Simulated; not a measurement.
# Timings for Al6Sb6: PBE and PBE0

Al6Sb6 has 12 atoms, and is taken here as neutral and with spin multiplicity 3, which need not be its ground state. A run at the PBE0-D4/def2-SVP level (264 basis functions) finished in 1.7 min, on 4 threads of an Arm Neoverse V2. Every run below took under five minutes.

Neighbour distances: Sb–Sb 3.29 Å, Al–Sb 2.50 to 3.16 Å, Al–Al 2.68 to 2.94 Å. Single points, run with an electronic-structure code. Settings: def2-SVP (264 functions); unrestricted; no search from other starts; core potential. Each run used 4 threads of an Arm Neoverse V2.
- PBE-D4 (started from an earlier run): 31 s; energy −2895.23159 hartree
- PBE0-D4: 1.7 min; energy −2895.41533 hartree

No ratio is drawn from the two times, since the runs differ in settings.

The PBE0-D4 run was launched with `dft run in.yaml --threads 4 --pin off --events-out ev --progress --plain --max-ram 6963MiB`.

Times are wall-clock times, each measured once on a shared host, where other jobs can slow it. The program was a development build of December 2026, and later builds may differ in speed. Results belong to these settings; their convergence is not shown here.
